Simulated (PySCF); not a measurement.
# Timings for C4H3BCl2S: ωB97X and PBE0

C4H3BCl2S (SMILES ClB(Cl)c1ccsc1) has 11 atoms, and is taken here as neutral and with spin multiplicity 1. An NMR calculation at the PBE0/pcSseg-1 level (172 basis functions) finished in 14 s in PySCF, on 1 thread of an Arm Neoverse V2. Every run below took under a minute.

Neighbour distances include: B–Cl 1.76 Å, C–S 1.70 to 1.72 Å, C–C 1.37 to 1.44 Å, B–C 1.53 Å. NMR calculation, run with PySCF 2.14.0 (with in-house routines). Settings: pcSseg-1 (172 functions); density fitting. PBE0 took 14 s on 1 thread of an Arm Neoverse V2. Result: mean C shielding 41.7 ppm, mean H shielding 23.50 ppm, HOMO–LUMO gap 5.46 eV.

The geometry is the same as above. Single point, run with PySCF 2.14.0 (with in-house routines). Settings: ma-def2-SVP (171 functions); density fitting; continuum solvent, dichloromethane. ωB97X-D3(BJ) took 7.5 s on 1 thread of an Arm Neoverse V2. Result: energy −1497.35693 hartree, HOMO–LUMO gap 9.59 eV, dipole 2.76 D.

Each time is the wall time of a single run on a host shared with other jobs, which makes it rough. The results hold for the settings shown, and need not be converged.
